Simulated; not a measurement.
# GeSi2H6F2: results and run times by method

GeSi2H6F2 (SMILES [F][GeH2][SiH](F)[SiH3]) has 11 atoms, and is taken here as neutral and with spin multiplicity 1. A run at the r²SCAN-D4/def2-SVP level (126 basis functions) finished in 2.9 s, on 2 threads of an Intel Xeon Platinum 8259CL (Cascade Lake). Every run below took under ten seconds.

Neighbour distances include: Ge–Si 2.36 Å, Ge–F 1.78 Å, Si–Si 2.33 Å, Si–F 1.62 Å. Single points, run with an electronic-structure code. Each one ran with 2 threads of an Intel Xeon Platinum 8259CL (Cascade Lake).

| Method | Basis | Energy (hartree) | HOMO–LUMO gap (eV) | Wall time | Notes |
| --- | --- | --- | --- | --- | --- |
| r²SCAN-D4 | def2-SVP (126 functions) | −2858.60334 | 5.03 | 2.9 s | no search from other starts |
| HF | STO-3G (52 functions) | −2822.57578 | – | 0.65 s |  |

No cost ratio is given, since the runs differ in settings.

The r²SCAN-D4/def2-SVP run was launched with `dft run input.yaml --threads 2 --pin off --max-ram 6090MiB --events-out events.jsonl --progress --plain --runs-dir runs`.

Times are wall-clock times, each measured once on a host shared with other jobs, which makes it rough. The program was a development build of December 2026, and later builds may differ in speed. Unless noted, its times include a search for a lower state from other starts. Results belong to these settings; their convergence is not shown here.
